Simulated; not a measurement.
# What HF and r²SCAN cost for CH2FSn

CH2FSn has 5 atoms, and is taken here with a charge of −1 and with spin multiplicity 1. A run at the r²SCAN-D4/def2-SVPD level (91 basis functions) took 1.7 s, on 1 thread of an Intel Xeon 6975P-C (Granite Rapids). Every run below took under ten seconds.

Neighbour distances: Sn–F 2.27 Å, Sn–C 2.01 Å, C–H 1.13 Å. No bond of normal length joins CHFSn and H, which come within 2.14 Å. Single points, computed with an electronic-structure code. Each one ran with 1 thread of an Intel Xeon 6975P-C (Granite Rapids).
- r²SCAN-D4 (def2-SVPD, 91 functions; no search from other starts; core potential): 1.7 s; energy −353.27532 hartree, HOMO–LUMO gap 1.82 eV
- HF (STO-3G, 39 functions): 0.46 s; energy −6099.45239 hartree

No cost ratio is given, since the runs differ in settings.

The r²SCAN-D4/def2-SVPD run was launched with `dft run input.yaml --threads 1 --pin off --max-ram 2610MiB --events-out events.jsonl --progress --plain --runs-dir runs`.

Times are wall-clock times, each measured once on a host shared with other jobs, which makes it rough. The times of the program are those of a development build of December 2026. Unless noted, its times include a search for a lower state from other starts. The results hold for the settings shown, and need not be converged.
